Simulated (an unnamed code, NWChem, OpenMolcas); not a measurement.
# The cost of calculations on CH5BOSi

CH5BOSi has 9 atoms, and is taken here with a charge of +1 and with spin multiplicity 2. A run at the CCSD(T)/def2-SVP level (85 basis functions) finished in 71 s in the unnamed code, on 1 thread of an Arm Neoverse V2.

Neighbour distances include: Si–C 1.93 Å, B–Si 2.01 Å, C–O 1.20 Å, Si–H 1.48 to 1.49 Å. Single points, run with the unnamed code. Settings: def2-SVP (85 functions); unrestricted. Hardware for each run: 1 thread of an Arm Neoverse V2.

| Method | Energy (hartree) | Correlation energy (hartree) | Wall time | Notes |
| --- | --- | --- | --- | --- |
| PBE | −429.74416 | – | 11 s |  |
| revPBE | −429.97833 | – | 11 s |  |
| r²SCAN | −429.95966 | – | 28 s |  |
| HF | −428.68693 | – | 5.4 s |  |
| HSE06 | −429.76197 | – | 17 s |  |
| PBE0 | −429.77580 | – | 15 s |  |
| ωB97M-V | −429.97293 | – | 2.0 min |  |
| B2PLYP | −429.79397 | – | 20 s | 8 frozen orbitals |
| MP2 | −429.12779 | −0.44086 | 5.1 s | 8 frozen orbitals |
| RPA@PBE | −429.45761 | −0.83685 | 19 s | 8 frozen orbitals |
| CCSD(T) | −429.21034 | −0.52341 | 71 s | 8 frozen orbitals |

No ratio to PBE is drawn for the higher levels, because of different settings or searches for a lower state. MP2 gives 84 % of the correlation energy of CCSD(T).

The geometry is the same as above. Single points, run with OpenMolcas 26.06. Settings: def2-SVP (85 functions). Each run used 1 thread of an Arm Neoverse V1.

| Method | Energy (hartree) | Notes |
| --- | --- | --- |
| PBE | −429.74416 | unrestricted |
| r²SCAN | −429.95967 | unrestricted |
| HF | −428.68693 | unrestricted |
| PBE0 | −429.77580 | unrestricted |
| CCSD(T) | −429.21048 | 8 frozen orbitals; restricted open-shell |

The geometry is the same as above. Single points, computed with NWChem 7.3.0. Settings: def2-SVP (85 functions); unrestricted.

| Method | Energy (hartree) | Correlation energy (hartree) | Hardware | Notes |
| --- | --- | --- | --- | --- |
| PBE | −429.74416 | – | 1 thread, Intel Xeon 6975P-C (Granite Rapids) |  |
| HF | −428.68693 | – | 1 thread, AMD EPYC 7571 |  |
| B3LYP | −430.09523 | – | 1 thread, Intel Xeon 6975P-C (Granite Rapids) |  |
| MP2 | −429.12779 | −0.44086 | 1 thread, Intel Xeon 6975P-C (Granite Rapids) | 8 frozen orbitals |

With matching settings and hardware, B3LYP took about as long as PBE. No ratio to PBE is drawn for MP2, since the runs differ in settings.

The CCSD(T) (unnamed code) run was launched with `dft run molecule.yaml --threads 1 --pin off --max-ram 3480MiB --events-out events.jsonl --progress --plain --runs-dir runs`.

Each time is the wall time of a single run on a host shared with other jobs, which makes it rough. The times of the unnamed code are those of a development build of December 2026. Unless noted, its times include a search for a lower state from other starts. Results belong to these settings; their convergence is not shown here.
